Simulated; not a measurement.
# Timings for CClF3Si: HF and r²SCAN

CClF3Si (SMILES F[Si]C(F)(F)Cl) has 6 atoms, and is taken here as neutral and with spin multiplicity 1. A run at the r²SCAN-D4/def2-SVP level (92 basis functions) finished in 2.3 s, on 1 thread of an Intel Xeon Platinum 8259CL (Cascade Lake).

Neighbour distances: C–Cl 1.80 Å, Si–F 1.62 Å, Si–C 1.99 Å, C–F 1.35 Å. Single points, computed with an electronic-structure code. Each one ran with 1 thread of an Intel Xeon Platinum 8259CL (Cascade Lake).

| Method | Basis | Energy (hartree) | HOMO–LUMO gap (eV) | Wall time | Notes |
| --- | --- | --- | --- | --- | --- |
| r²SCAN-D4 | def2-SVP (92 functions) | −1086.62500 | 2.80 | 2.3 s | no search from other starts |
| HF | STO-3G (38 functions) | −1071.69209 | – | 0.42 s |  |

No cost ratio is given, since the runs differ in settings.

The r²SCAN-D4/def2-SVP run was launched with `dft run input.yaml --threads 1 --pin off --max-ram 2610MiB --events-out events.jsonl --progress --plain --runs-dir runs`.

Each time is the wall time of a single run on a shared host, where other jobs can slow it. The times of the program are those of a development build of December 2026. Unless noted, its times include a search for a lower state from other starts. Results belong to these settings; their convergence is not shown here.
